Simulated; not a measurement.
# How long does CCSD(T) take for C2H8SeSi?

C2H8SeSi (SMILES CC[SiH2][SeH]) has 12 atoms, and is taken here as neutral and with spin multiplicity 1. A run at the CCSD(T)/def2-TZVPP level (264 basis functions) finished in 3.2 min, on 4 threads of an Arm Neoverse V2. Every run below took under five minutes.

Neighbour distances include: Si–Se 2.29 Å, Si–C 1.87 Å, C–C 1.52 Å, Se–H 1.47 Å. Single points, run with an electronic-structure code. Each run used 4 threads of an Arm Neoverse V2.

| Method | Basis | Energy (hartree) | Correlation energy (hartree) | HOMO–LUMO gap (eV) | Dipole (D) | Wall time | Notes |
| --- | --- | --- | --- | --- | --- | --- | --- |
| PBE-D4 | def2-TZVPP (264 functions) | −2771.51964 | – | 5.10 | 1.63 | 2.5 s | also forces |
| r²SCAN-D4 | def2-TZVPP (264 functions) | −2772.05688 | – | 5.70 | 1.71 | 4.9 s | also forces |
| B3LYP-D4 | def2-TZVPP (264 functions) | −2772.22540 | – | 6.60 | 1.65 | 4.9 s | also forces |
| PBE0-D4 | def2-TZVPP (264 functions) | −2771.64534 | – | 7.12 | – | 3.2 s |  |
| ωB97X-V | def2-TZVPP (264 functions) | −2771.85713 | – | 11.43 | – | 8.5 s |  |
| B2PLYP | def2-TZVPP (264 functions) | −2771.56196 | – | – | – | 6.0 s | 16 frozen orbitals |
| MP2 | def2-QZVPP (513 functions) | −2770.40041 | −1.09476 | – | – | 24 s | 16 frozen orbitals |
| CCSD(T) | def2-TZVPP (264 functions) | −2770.08479 | −0.83937 | – | – | 3.2 min | 16 frozen orbitals |

On like hardware and at like settings, r²SCAN-D4/def2-TZVPP took about 2.0 times as long as PBE-D4/def2-TZVPP, and B3LYP-D4/def2-TZVPP about 2.0 times. No ratio to PBE-D4/def2-TZVPP is drawn for the other higher levels, since the runs differ in settings.

The CCSD(T)/def2-TZVPP run was launched with `dft run in.yaml --threads 4 --pin off --events-out ev --progress --plain --max-ram 10444MiB`.

Times are wall-clock times, each measured once on a host shared with other jobs, which makes it rough. The times of the program are those of a development build of December 2026. Unless noted, its times include a search for a lower state from other starts. The results hold for the settings shown, and need not be converged.
